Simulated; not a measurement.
# The cost of calculations on Ag12Bi

Ag12Bi has 13 atoms, and is taken here as neutral and with spin multiplicity 2. A run at the RPA@PBE/def2-SVP level (398 basis functions) took 13 s, on one NVIDIA H100 GPU and 2 threads of an AMD EPYC 7R13 (Zen 3), building on an earlier run.

Neighbour distances: Ag–Bi 2.81 to 2.93 Å, Ag–Ag 2.77 to 3.57 Å. Single points, computed with an electronic-structure code. Settings: unrestricted; no search from other starts; core potential; started from an earlier run. Each run used one NVIDIA H100 GPU and 2 threads of an AMD EPYC 7R13 (Zen 3).
- PBE-D4 (def2-SVP, 398 functions): 6.5 s; energy −1978.86063 hartree
- r²SCAN-D4 (def2-TZVP, 530 functions; density fitting): 13 s; energy −1979.82053 hartree
- HSE06-D4 (def2-TZVP, 530 functions; density fitting): 10 s; energy −1979.01880 hartree
- PBE0-D4 (def2-SVP, 398 functions): 9.0 s; energy −1978.57307 hartree
- MP2 (def2-SVP, 398 functions; 4 frozen orbitals): 12 s; energy −1971.44832 hartree, correlation energy −4.67379 hartree
- RPA@PBE (def2-SVP, 398 functions; 4 frozen orbitals): 13 s; energy −1972.58529 hartree, correlation energy −6.11908 hartree

No ratio to PBE-D4/def2-SVP is drawn for the higher levels, because of different settings or a start from an earlier run. ⟨S²⟩ of the unrestricted determinant reaches 1.29, against 0.75 for a pure spin state.

The RPA@PBE/def2-SVP run was launched with `dft run in.yaml --threads 2 --pin off --events-out ev --progress --plain --max-ram 22528MiB --backend cuda --devices 0, --max-vram 18GiB`.

Each time is the wall time of a single run on a host shared with other jobs, which makes it rough. Other jobs may have used the GPU too. The times of the program are those of a development build of December 2026. Results belong to these settings; their convergence is not shown here.
